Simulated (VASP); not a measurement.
# What LDA and r²SCAN cost for CsK3

The system is a crystal of composition CsK3. A run at the r²SCAN level (4 atoms, 3×3×3 k mesh) needed 3.1 min in VASP, with 1 MPI rank on an AMD EPYC (Zen 5).

Cell: 4 atoms, space group Pm-3m, edges of 7.034 Å, angles of 90°, 87.02 Å³ per atom. Single points, run with VASP 6.6.1. Settings: no spin polarisation.
- LDA (plane waves to 500 eV with PAW (Cs_sv, K_sv); 6×6×6 mesh): 1.8 min with 1 MPI rank on an AMD EPYC (Zen 5); no gap, pressure −0.5 GPa
- PBEsol (plane waves to 500 eV with PAW (Cs_sv, K_sv); 4×4×4 mesh): 62 s with 1 MPI rank on an AMD EPYC (Zen 5); no gap, pressure −0.2 GPa
- r²SCAN (plane waves to 550 eV with PAW (Cs_sv, K_sv); 3×3×3 mesh): 3.1 min with 1 MPI rank on an AMD EPYC (Zen 5); no gap, pressure 0.0 GPa
- r²SCAN (plane waves to 520 eV with PAW (Cs_sv, K_sv); 4×4×4 mesh): 4.0 min with 1 MPI rank on an Intel Xeon 6975P-C (Granite Rapids); no gap, pressure 0.0 GPa

No ratio to LDA is drawn for r²SCAN (3×3×3 mesh) or r²SCAN (4×4×4 mesh), since the runs differ in hardware or settings. The times of r²SCAN (3×3×3 mesh) and r²SCAN (4×4×4 mesh) include a first step with PBE, which took 30 s and 33 s.

Starting cell: 4 atoms, space group Pm-3m, edges of 8.995 Å, angles of 90°, 181.94 Å³ per atom. Relaxation of cell and atoms, run with VASP 6.6.1. Settings: plane waves to 550 eV with PAW (Cs_sv, K_sv); a 2×2×2 k mesh; no spin polarisation. r²SCAN took 31 min with 1 MPI rank on an Intel Xeon. Result: relaxed volume 180.72 Å³/atom, no gap.

The time of r²SCAN includes a first relaxation with PBE, which took 5.3 min.

Each step of the r²SCAN (single point, 3×3×3 mesh) run was launched with `mpirun -np 1 vasp_std > vasp.out`.

Times are wall-clock times, each measured once on a host shared with other jobs, which makes it rough. The results hold for the settings shown, and need not be converged.
